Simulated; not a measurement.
# Zn46InO48 at 2 levels of theory: results, times and hardware

The system is a supercell of composition Zn46InO48. A run at the HSE06 level (95 atoms, 1×1×1 shifted k mesh) needed 86 s, on one NVIDIA GB200 GPU and 8 threads of an Arm Neoverse V2.

Cell: 95 atoms, edges of 9.690, 11.189 and 10.429 Å, angles of 90°, 11.90 Å³ per atom. Single points with forces, populations and analysis of states, run with an electronic-structure code. Settings: a 1×1×1 shifted k mesh; spin-polarised; symmetry off. Hardware for each run: one NVIDIA GB200 GPU and 8 threads of an Arm Neoverse V2.

| Method | Basis | Gap (eV) | Largest force (eV/Å) | Net moment (μB) | Wall time |
| --- | --- | --- | --- | --- | --- |
| r²SCAN | PAW, 500 eV | 0.10 | 0.076 | 1.00 | 8.4 s |
| HSE06 | PAW, 420 eV | 0.43 | 0.459 | 1.00 | 86 s |

No cost ratio is given, since the runs differ in settings. At one k point in this cell, the results of HSE06 may be off.

The HSE06 run was launched with `dft run in.yaml --threads 8 --pin off --max-ram 118750MiB --runs-dir r --events-out ev --progress --plain --backend cuda --devices 0, --max-vram 170GiB`.

Times are wall-clock times, each measured once on a shared host, where other jobs can slow it. Other jobs may have used the GPU too. The times of the program are those of a development build of December 2026. With spin, its times can include a search for a lower state. Gaps lie between the cell's highest filled and lowest empty level on the k mesh. The results hold for the settings shown, and need not be converged.
